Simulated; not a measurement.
# The cost of calculations on MnNiSi

The system is a crystal of composition MnNiSi. A run at the r²SCAN level (12 atoms, 6×10×6 k mesh) needed 9.3 min, on 4 threads of an Arm Neoverse V2. Every run below took under ten minutes.

Cell: 12 atoms, space group Pnma, edges of 5.856, 3.557 and 6.896 Å, angles of 90°, 11.97 Å³ per atom. Single points with forces, stress, bands on a path, DOS and populations, computed with an electronic-structure code. Settings: a 6×10×6 k mesh; spin-polarised. Each one ran with 4 threads of an Arm Neoverse V2.

| Method | Basis | Gap (eV) | Pressure (GPa) | Largest force (eV/Å) | Net moment (μB) | Wall time | Notes |
| --- | --- | --- | --- | --- | --- | --- | --- |
| PBE | PAW, 420 eV | none | 0.0 | 0.001 | 11.24 | 2.4 min | started from an earlier run |
| r²SCAN | PAW, 500 eV | none | −0.6 | 0.237 | 12.13 | 9.3 min |  |

No ratio is drawn from the two times, since the runs differ in settings.

The r²SCAN run was launched with `dft run input.yaml --threads 4 --pin off --max-ram 8192MiB --backend cpu --events-out ev --progress --plain --runs-dir out`.

Times are wall-clock times, each measured once on a host shared with other jobs, which makes it rough. The times of the program are those of a development build of December 2026. With spin, its times can include a search for a lower state. Some runs may not have reached the lowest state. The results hold for the settings shown, and need not be converged.
